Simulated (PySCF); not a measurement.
# C5H15NSi2: results and run times by method

C5H15NSi2 (SMILES CC(C)[SiH]1CC[SiH2]N1) has 23 atoms, and is taken here as neutral and with spin multiplicity 1. An NMR calculation at the PBE0/pcSseg-1 level (225 basis functions) needed 1.7 min in PySCF, on 1 thread of an Arm Neoverse N1. Every run below took under five minutes.

Neighbour distances include: Si–N 1.74 to 1.75 Å, Si–C 1.89 to 1.90 Å, C–C 1.53 to 1.54 Å, Si–H 1.50 Å. NMR calculations, run with PySCF 2.14.0 (with in-house routines). Settings: pcSseg-1 (225 functions); density fitting. Hardware for each run: 1 thread of an Arm Neoverse N1.
- PBE0 (also field gradients and fields on a grid): 1.7 min; mean C shielding 172.6 ppm, mean H shielding 29.64 ppm, HOMO–LUMO gap 7.80 eV
- ωB97X-D: 1.7 min; mean C shielding 173.3 ppm, mean H shielding 29.80 ppm, HOMO–LUMO gap 11.46 eV

No ratio is drawn from the two times, since the runs differ in settings.

Each time is the wall time of a single run on a shared host, where other jobs can slow it. The results hold for the settings shown, and need not be converged.
